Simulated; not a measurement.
# The cost of calculations on Ge2SiH4

Ge2SiH4 has 7 atoms, and is taken here as neutral and with spin multiplicity 1. A run at the r²SCAN-D4/def2-SVP level (102 basis functions) finished in 1.2 s, on 2 threads of an Intel Xeon 6975P-C (Granite Rapids). Every run below took under ten seconds.

Neighbour distances: Ge–Ge 2.94 Å, Ge–Si 2.44 to 2.82 Å, Ge–H 1.67 Å, Si–H 1.52 Å. No bond of normal length joins Ge2SiH2, H and H, which come within 1.89 Å. Single points, run with an electronic-structure code. Each one ran with 2 threads of an Intel Xeon 6975P-C (Granite Rapids).
- r²SCAN-D4 (def2-SVP, 102 functions; no search from other starts): 1.2 s; energy −4445.12577 hartree, HOMO–LUMO gap 1.28 eV
- HF (STO-3G, 49 functions): 0.20 s; energy −4391.18487 hartree

No ratio is drawn from the two times, since the runs differ in settings.

The r²SCAN-D4/def2-SVP run was launched with `dft run input.yaml --threads 2 --pin off --max-ram 4350MiB --events-out events.jsonl --progress --plain --runs-dir runs`.

Times are wall-clock times, each measured once on a shared host, where other jobs can slow it. The program was a development build of December 2026, and later builds may differ in speed. Unless noted, its times include a search for a lower state from other starts. Results belong to these settings; their convergence is not shown here.
